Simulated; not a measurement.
# What r²SCAN and PBE0 cost for CH10AlNSi

CH10AlNSi (SMILES C[SiH2][NH2+][AlH3-]) has 14 atoms, and is taken here as neutral and with spin multiplicity 3, which need not be its ground state. A run at the PBE0/def2-TZVPD level (250 basis functions) needed 63 s, on 2 threads of an Intel Xeon 6975P-C (Granite Rapids). Every run below took under five minutes.

Neighbour distances include: Si–N 1.82 Å, Si–C 1.86 Å, Al–N 2.07 Å, Si–H 1.49 to 1.50 Å. Single point, run with an electronic-structure code. Settings: def2-TZVPD (250 functions); unrestricted. PBE0 took 63 s on 2 threads of an Intel Xeon 6975P-C (Granite Rapids). Result: energy −630.31013 hartree.

Another geometry was used too. Neighbour distances include: Si–N 1.79 Å, Si–C 1.89 Å, Al–N 2.04 Å, Si–H 1.46 to 1.47 Å. Single point, computed with an electronic-structure code. Settings: def2-SVP (114 functions); unrestricted; no search from other starts. r²SCAN-D4 took 3.3 s on 2 threads of an Intel Xeon 6975P-C (Granite Rapids). Result: energy −630.24789 hartree.

The PBE0/def2-TZVPD run was launched with `dft run input.yaml --threads 2 --pin off --max-ram 4350MiB --events-out events.jsonl --progress --plain --runs-dir runs`.

Each time is the wall time of a single run on a host shared with other jobs, which makes it rough. The times of the program are those of a development build of December 2026. Unless noted, its times include a search for a lower state from other starts. The results hold for the settings shown, and need not be converged.
